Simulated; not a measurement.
# MgNb2Pb3O9 at 2 levels of theory: results, times and hardware

The system is a periodic cell of composition MgNb2Pb3O9. A run at the r²SCAN level (15 atoms, 5×4×3 k mesh) needed 2.7 min, on 1 thread of an Arm Neoverse V2.

Cell: 15 atoms, space group P1, edges of 4.127, 5.785 and 9.211 Å, angles of 71.9°, 89.4° and 89.7°, 13.93 Å³ per atom. Single points with forces, stress, populations and field gradients, run with an electronic-structure code. Settings: a 5×4×3 k mesh; no spin polarisation. Hardware for each run: 1 thread of an Arm Neoverse V2.

| Method | Basis | Gap (eV) | Pressure (GPa) | Largest force (eV/Å) | Wall time | Notes |
| --- | --- | --- | --- | --- | --- | --- |
| PBE | PAW, 420 eV | 2.21 | −2.6 | 0.471 | 73 s |  |
| r²SCAN | PAW, 500 eV | 2.51 | −6.7 | 0.614 | 2.7 min | also fields on a grid |

No ratio is drawn from the two times, since the runs differ in settings.

The r²SCAN run was launched with `dft run input.yaml --threads 1 --pin off --max-ram 2560MiB --backend cpu --events-out ev --progress --plain --runs-dir out`.

Each time is the wall time of a single run on a shared host, where other jobs can slow it. The program was a development build of December 2026, and later builds may differ in speed. Gaps are read on the k mesh, which can miss the band edges. Results belong to these settings; their convergence is not shown here.
